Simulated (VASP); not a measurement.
# Timings for K2Cr2F6: PBE and r²SCAN

The system is a supercell of composition K2Cr2F6. A run at the r²SCAN+U level (10 atoms, 5×5×5 k mesh) took 13 min in VASP, with 1 MPI rank on an Intel Xeon Platinum 8259CL (Cascade Lake).

Cell: 10 atoms, edges of 5.883 Å, angles of 60°, 14.40 Å³ per atom. Single points with forces, stress and populations, computed with VASP 6.6.1. Settings: a 5×5×5 k mesh; spin-polarised.
- PBE+U (plane waves to 520 eV with PAW (Cr_pv, F, K_sv); U = 8 eV on Cr; also fields on a grid): 3.9 min with 1 MPI rank on an AMD EPYC 9R14 (Zen 4); no gap, pressure 5.7 GPa
- r²SCAN+U (plane waves to 580 eV with PAW (Cr_pv, F, K_sv); U = 2.22 eV on Cr): 13 min with 1 MPI rank on an Intel Xeon Platinum 8259CL (Cascade Lake); no gap, pressure 0.5 GPa

No cost ratio is given, since the runs differ in hardware and settings. The time of r²SCAN+U includes a first step with PBE, which took 3.9 min.

Each step of the r²SCAN+U run was launched with `mpirun -np 1 vasp_std > vasp.out`.

Times are wall-clock times, each measured once on a host shared with other jobs, which makes it rough. Results belong to these settings; their convergence is not shown here.
